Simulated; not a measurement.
What HF and r²SCAN cost for C4H10SSi

C4H10SSi (SMILES [SiH3]SCC1CC1) has 16 atoms, and is taken here as neutral and with spin multiplicity 1. A run at the r²SCAN-D4/def2-SVP level (142 basis functions) needed 2.1 s, on 4 threads of an Arm Neoverse V2.

Neighbour distances include: Si–S 2.14 Å, C–S 1.83 Å, C–C 1.50 Å, Si–H 1.45 to 1.46 Å. Single points, run with an electronic-structure code. Hardware for each run: 4 threads of an Arm Neoverse V2.

Method     Basis                     Energy (hartree)  Wall time  Notes
r²SCAN-D4  def2-SVP (142 functions)  −845.62834        2.1 s      no search from other starts
HF         STO-3G (48 functions)     −834.21620        0.18 s

No cost ratio is given, since the runs differ in settings.

The r²SCAN-D4/def2-SVP run was launched with:
    dft run input.yaml --threads 4 --pin off --max-ram 7830MiB --events-out events.jsonl --progress --plain --runs-dir runs

Times are wall-clock times, each measured once on a host shared with other jobs, which makes it rough. The times of the program are those of a development build of December 2026. Unless noted, its times include a search for a lower state from other starts. The results hold for the settings shown, and need not be converged.
